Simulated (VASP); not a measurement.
# What PBEsol and r²SCAN cost for NaMo6S8

The system is a crystal of composition NaMo6S8. A run at the r²SCAN level (15 atoms, 5×5×5 k mesh) finished in 74 min in VASP, with 1 MPI rank on a virtual AMD Turin.

Cell: 15 atoms, space group R-3, edges of 6.420 Å, angles of 90°, 17.64 Å³ per atom. Single point with forces and stress, computed with VASP 6.6.1. Settings: plane waves to 500 eV with PAW (Mo_sv, Na_pv, S); a 5×5×5 k mesh; no spin polarisation. PBEsol took 7.3 min with 1 MPI rank on an AMD EPYC (Zen 5). Result: no gap, pressure 0.7 GPa, largest force 1.945 eV/Å.

The forces show that the atoms are well away from equilibrium.

Another cell: 15 atoms, space group R-3, edges of 6.552 Å, angles of 90°, 18.75 Å³ per atom. Single point with forces and stress, run with VASP 6.6.1. Settings: plane waves to 520 eV with PAW (Mo_sv, Na_pv, S); a 5×5×5 k mesh; no spin polarisation. r²SCAN took 74 min with 1 MPI rank on a virtual AMD Turin. Result: no gap, pressure −4.5 GPa, largest force 2.194 eV/Å.

The forces show that the atoms are well away from equilibrium. The time of r²SCAN includes a first step with PBE, which took 14 min. A busy host probably lengthened the run of r²SCAN.

Each step of the r²SCAN run was launched with `mpirun -np 1 vasp_std > vasp.out`.

Each time is the wall time of a single run on a host shared with other jobs, which makes it rough. The results hold for the settings shown, and need not be converged.
